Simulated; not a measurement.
Al2Cl2F4: results and run times by method

Al2Cl2F4 has 8 atoms, and is taken here with a charge of −1 and with spin multiplicity 2. A run at the B2GP-PLYP/def2-mTZVPP level (194 basis functions) finished in 34 s, on 4 threads of an Arm Neoverse V2. Every run below took under a minute.

Neighbour distances: Al–Cl 2.06 Å, Al–Al 2.75 Å, Al–F 1.63 to 1.80 Å. Single points, computed with an electronic-structure code. Hardware for each run: 4 threads of an Arm Neoverse V2.

Method     Basis                        Energy (hartree)  Wall time  Notes
RPBE       cc-pVTZ (256 functions)      −1805.12295       11 s       unrestricted; also forces
ωB97       6-31G (88 functions)         −1804.78728       32 s       restricted open-shell
B2GP-PLYP  def2-mTZVPP (194 functions)  −1804.32473       34 s       24 frozen orbitals; unrestricted; also forces

No ratio to RPBE/cc-pVTZ is drawn for ωB97/6-31G or B2GP-PLYP/def2-mTZVPP, since the runs differ in settings.

The B2GP-PLYP/def2-mTZVPP run was launched with:
    dft run in.yaml --threads 4 --pin off --events-out ev --progress --plain --max-ram 11315MiB

Times are wall-clock times, each measured once on a host shared with other jobs, which makes it rough. The times of the program are those of a development build of December 2026. Unless noted, its times include a search for a lower state from other starts. The results hold for the settings shown, and need not be converged.
